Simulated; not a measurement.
Timings for CFSi: PBE, CCSDT(Q) and more

CFSi has 3 atoms, and is taken here as neutral and with spin multiplicity 4, which need not be its ground state. A run at the CCSDT(Q)/cc-pVTZ level (94 basis functions) finished in 91 s, on one NVIDIA H100 GPU and 2 threads of an AMD EPYC 7R13 (Zen 3). Every run below took under five minutes.

Neighbour distances: Si–F 1.59 Å, Si–C 1.73 Å. Single points, computed with an electronic-structure code. Settings: unrestricted.

Method    Basis                       Energy (hartree)  Correlation energy (hartree)  Wall time  Hardware                                            Notes
PBE       cc-pVTZ (94 functions)      −426.98617        –                             3.7 s      1 × NVIDIA H100 + 2 threads, AMD EPYC 7R13 (Zen 3)
r²SCAN    cc-pVTZ (94 functions)      −427.18488        –                             4.8 s      1 × NVIDIA H100 + 2 threads, AMD EPYC 7R13 (Zen 3)
HF        cc-pVTZ (94 functions)      −426.10057        –                             3.0 s      1 thread, AMD EPYC 7R13 (Zen 3)
B3LYP     cc-pVTZ (94 functions)      −427.29273        –                             2.2 s      1 × NVIDIA H100 + 2 threads, AMD EPYC 7R13 (Zen 3)
PBE0      cc-pVTZ (94 functions)      −427.00642        –                             4.4 s      1 × NVIDIA H100 + 2 threads, AMD EPYC 7R13 (Zen 3)
ωB97M-V   cc-pVTZ (94 functions)      −427.22382        –                             3.3 s      1 × NVIDIA H100 + 2 threads, AMD EPYC 7R13 (Zen 3)
B2PLYP    cc-pVTZ (94 functions)      −427.06948        –                             6.5 s      1 × NVIDIA H100 + 2 threads, AMD EPYC 7R13 (Zen 3)  7 frozen orbitals
RPA@PBE   cc-pVTZ (94 functions)      −426.81405        −0.74889                      17 s       1 × NVIDIA H100 + 2 threads, AMD EPYC 7R13 (Zen 3)  7 frozen orbitals
CCSD(T)   cc-pVTZ (94 functions)      −426.59576        −0.49518                      31 s       1 × NVIDIA H100 + 2 threads, AMD EPYC 7R13 (Zen 3)  7 frozen orbitals
CCSD(T)   def2-QZVPP (184 functions)  −426.65366        −0.53008                      29 s       4 threads, Arm Neoverse V2                          7 frozen orbitals
CCSDT(Q)  cc-pVTZ (94 functions)      −426.59906        −0.49848                      91 s       1 × NVIDIA H100 + 2 threads, AMD EPYC 7R13 (Zen 3)  7 frozen orbitals

No ratio to PBE/cc-pVTZ is drawn for the higher levels, because of different hardware or settings or searches for a lower state. CCSDT(Q)/cc-pVTZ lies 3.30 millihartree below CCSD(T)/cc-pVTZ.

The CCSDT(Q)/cc-pVTZ run was launched with:
    dft run in.yaml --threads 2 --pin off --events-out ev --progress --plain --max-ram 24576MiB --backend cuda --devices 0, --max-vram 18GiB

Each time is the wall time of a single run on a shared host, where other jobs can slow it. Other jobs may have used the GPU too. The times of the program are those of a development build of December 2026. Unless noted, its times include a search for a lower state from other starts. Results belong to these settings; their convergence is not shown here.
